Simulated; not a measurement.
H2O2Cl2 at 11 levels of theory: results, times and hardware

H2O2Cl2 (SMILES ClCl.OO) has 6 atoms, and is taken here as neutral and with spin multiplicity 1. A run at the CCSD(T)/def2-TZVPPD level (216 basis functions) finished in 47 s, on 4 threads of an Arm Neoverse V2. Every run below took under a minute.

Neighbour distances: Cl–Cl 1.98 Å, O–O 1.43 Å, O–H 0.96 to 0.97 Å. No bond of normal length joins Cl2 and H2O2, which come within 2.52 Å. Single points, run with an electronic-structure code. Hardware for each run: 4 threads of an Arm Neoverse V2.

Method     Basis                        Energy (hartree)  Correlation energy (hartree)  Wall time  Notes
BLYP-D4    def2-TZVPPD (216 functions)  −1072.00733       –                             1.4 s
PBE-D4     def2-TZVPPD (216 functions)  −1071.49788       –                             1.2 s
B97M-V     def2-TZVPPD (216 functions)  −1071.72322       –                             4.1 s
r²SCAN-D4  def2-TZVPPD (216 functions)  −1071.87807       –                             2.3 s
HF         STO-3G (30 functions)        −1057.87123       –                             0.10 s
B3LYP-D4   def2-TZVPPD (216 functions)  −1072.05287       –                             1.6 s
HSE06-D4   def2-TZVPPD (216 functions)  −1071.53388       –                             1.6 s
ωB97M-V    def2-TZVPPD (216 functions)  −1071.92502       –                             4.4 s
B2PLYP     def2-TZVPPD (216 functions)  −1071.65946       –                             2.9 s      12 frozen orbitals
MP2        def2-QZVPPD (356 functions)  −1070.81971       −0.95776                      7.0 s      12 frozen orbitals
CCSD(T)    def2-TZVPPD (216 functions)  −1070.79079       −0.96018                      47 s       12 frozen orbitals

With matching settings and hardware, ωB97M-V/def2-TZVPPD took about 3.6 times as long as PBE-D4/def2-TZVPPD, B2PLYP/def2-TZVPPD about 2.4 times and CCSD(T)/def2-TZVPPD about 39 times. No ratio to PBE-D4/def2-TZVPPD is drawn for MP2/def2-QZVPPD, since the runs differ in settings.

The CCSD(T)/def2-TZVPPD run was launched with:
    dft run in.yaml --threads 4 --pin off --events-out ev --progress --plain --max-ram 9574MiB

Each time is the wall time of a single run on a shared host, where other jobs can slow it. The program was a development build of December 2026, and later builds may differ in speed. Unless noted, its times include a search for a lower state from other starts. The results hold for the settings shown, and need not be converged.
